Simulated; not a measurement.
# The cost of calculations on CuN4

CuN4 has 5 atoms, and is taken here with a charge of +1 and with spin multiplicity 1. A run at the CCSD(T)/def2-TZVPP level (188 basis functions) took 78 s, on 2 threads of an Arm Neoverse V2, building on an earlier run. Every run below took under five minutes.

Neighbour distances: Cu–N 1.87 Å, N–N 1.11 Å. Single points, computed with an electronic-structure code. Settings: no search from other starts. Each one ran with 2 threads of an Arm Neoverse V2.

| Method | Basis | Energy (hartree) | Correlation energy (hartree) | HOMO–LUMO gap (eV) | Wall time | Notes |
| --- | --- | --- | --- | --- | --- | --- |
| LDA | def2-TZVP (169 functions) | −1854.91516 | – | 4.27 | 1.0 s | started from an earlier run |
| BLYP-D4 | def2-TZVP (169 functions) | −1859.51214 | – | 4.29 | 2.0 s | started from an earlier run |
| r²SCAN-D4 | def2-TZVP (169 functions) | −1859.29744 | – | 4.50 | 3.6 s | started from an earlier run |
| HF | 6-31G (63 functions) | −1856.15993 | – | 13.89 | 0.40 s |  |
| B3LYP-D4 | def2-TZVP (169 functions) | −1859.47607 | – | 6.53 | 2.4 s | started from an earlier run |
| HSE06-D4 | def2-TZVP (169 functions) | −1858.91820 | – | 6.27 | 2.8 s | started from an earlier run |
| PBE0-D4 | def2-TZVP (169 functions) | −1858.93107 | – | 7.07 | 2.3 s | started from an earlier run |
| B2PLYP | def2-TZVP (169 functions) | −1858.99071 | – | – | 4.1 s | 13 frozen orbitals; started from an earlier run |
| MP2 | def2-TZVP (169 functions) | −1857.85804 | −1.18373 | – | 2.0 s | 13 frozen orbitals; started from an earlier run |
| RPA@PBE | def2-TZVP (169 functions) | −1858.22231 | −1.63882 | – | 3.7 s | 13 frozen orbitals; started from an earlier run |
| CCSD(T) | def2-TZVPP (188 functions) | −1857.91496 | −1.24000 | – | 78 s | 13 frozen orbitals; started from an earlier run |

No ratio to LDA/def2-TZVP is drawn for the higher levels, because of different settings or a start from an earlier run.

The CCSD(T)/def2-TZVPP run was launched with `dft run in.yaml --threads 2 --pin off --events-out ev --progress --plain --max-ram 4352MiB`.

Each time is the wall time of a single run on a shared host, where other jobs can slow it. The times of the program are those of a development build of December 2026. Results belong to these settings; their convergence is not shown here.
